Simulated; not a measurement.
# How long does r²SCAN take for CaMg3Ir?

The system is a crystal of composition CaMg3Ir. A run at the r²SCAN level (10 atoms, 8×8×4 k mesh) needed 17 min, on 1 thread of an Arm Neoverse N1.

Cell: 10 atoms, space group Cmcm, edges of 5.126, 5.126 and 9.519 Å, angles of 90°, 90° and 78.5°, 24.50 Å³ per atom. Single points with forces, stress, bands on a path, DOS, Bader charges and populations, run with an electronic-structure code. Settings: an 8×8×4 k mesh; no spin polarisation. Each one ran with 1 thread of an Arm Neoverse N1.

| Method | Basis | Gap (eV) | Pressure (GPa) | Largest force (eV/Å) | Wall time | Notes |
| --- | --- | --- | --- | --- | --- | --- |
| PBE | PAW, 420 eV | none | 0.0 | 0.005 | 9.8 min |  |
| PBEsol | PAW, 420 eV | none | −1.5 | 0.038 | 9.9 min | also fields on a grid |
| r²SCAN | PAW, 500 eV | none | −1.0 | 0.158 | 17 min | also fields on a grid |

No ratio to PBE is drawn for r²SCAN, since the runs differ in settings.

The r²SCAN run was launched with `dft run input.yaml --threads 1 --pin off --max-ram 2560MiB --backend cpu --events-out ev --progress --plain --runs-dir out`.

Times are wall-clock times, each measured once on a host shared with other jobs, which makes it rough. The program was a development build of December 2026, and later builds may differ in speed. Results belong to these settings; their convergence is not shown here.
